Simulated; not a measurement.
# MgHf6O16: results and run times by method

The system is a supercell of composition MgHf6O16 with a charge of −6 per cell. A run at the HSE06 level (23 atoms, 1×1×1 shifted k mesh) finished in 22 s, on one NVIDIA H100 GPU and 2 threads of an AMD EPYC 7R13 (Zen 3).

Cell: 23 atoms, edges of 7.191, 7.351 and 7.329 Å, angles of 58.7°, 60.8° and 60.5°, 11.90 Å³ per atom. Single points with forces, run with an electronic-structure code. Settings: no spin polarisation. Each run used one NVIDIA H100 GPU and 2 threads of an AMD EPYC 7R13 (Zen 3).

| Method | Basis | k mesh | Gap (eV) | Largest force (eV/Å) | Wall time |
| --- | --- | --- | --- | --- | --- |
| PBE | PAW, 420 eV | 2×2×2 shifted | 4.31 | 0.495 | 12 s |
| r²SCAN | PAW, 500 eV | 1×1×1 shifted | 4.85 | 0.294 | 9.1 s |
| HSE06 | PAW, 420 eV | 1×1×1 shifted | 6.02 | 0.436 | 22 s |

No ratio to PBE is drawn for r²SCAN or HSE06, since the runs differ in settings.

Each time is the wall time of a single run on a host shared with other jobs, which makes it rough. Other jobs may have used the GPU too. The times of the program are those of a development build of December 2026. Gaps lie between the cell's highest filled and lowest empty level on the k mesh. The 1×1×1 mesh is coarse, and a denser one would cost more. Results belong to these settings; their convergence is not shown here.
